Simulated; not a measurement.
# The cost of calculations on CF4Si

CF4Si (SMILES F[C+]=[Si-](F)(F)F) has 6 atoms, and is taken here as neutral and with spin multiplicity 3, which need not be its ground state. A run at the MP2/def2-TZVPP level (197 basis functions) finished in 21 s, on 1 thread of an AMD EPYC (Zen 3). Every run below took under five minutes.

Neighbour distances: Si–F 1.59 Å, Si–C 1.82 Å, C–F 1.31 Å. Single points, run with an electronic-structure code. Settings: unrestricted. Hardware for each run: 1 thread of an AMD EPYC (Zen 3).

| Method | Basis | Energy (hartree) | Correlation energy (hartree) | Dipole (D) | Wall time | Notes |
| --- | --- | --- | --- | --- | --- | --- |
| PBE0 | def2-TZVPD (240 functions) | −726.71308 | – | 0.93 | 50 s | also forces |
| MP2 | def2-TZVPP (197 functions) | −726.08760 | −1.19901 | – | 21 s | 10 frozen orbitals |
| CCSD(T) | def2-SVP (88 functions) | −725.14272 | −0.93672 | – | 95 s | 10 frozen orbitals |

No ratio to PBE0/def2-TZVPD is drawn for MP2/def2-TZVPP or CCSD(T)/def2-SVP, since the runs differ in settings.

The MP2/def2-TZVPP run was launched with `dft run input.yaml --threads 1 --pin off --max-ram 2610MiB --events-out events.jsonl --progress --plain --runs-dir runs`.

Each time is the wall time of a single run on a shared host, where other jobs can slow it. The times of the program are those of a development build of December 2026. Unless noted, its times include a search for a lower state from other starts. Results belong to these settings; their convergence is not shown here.
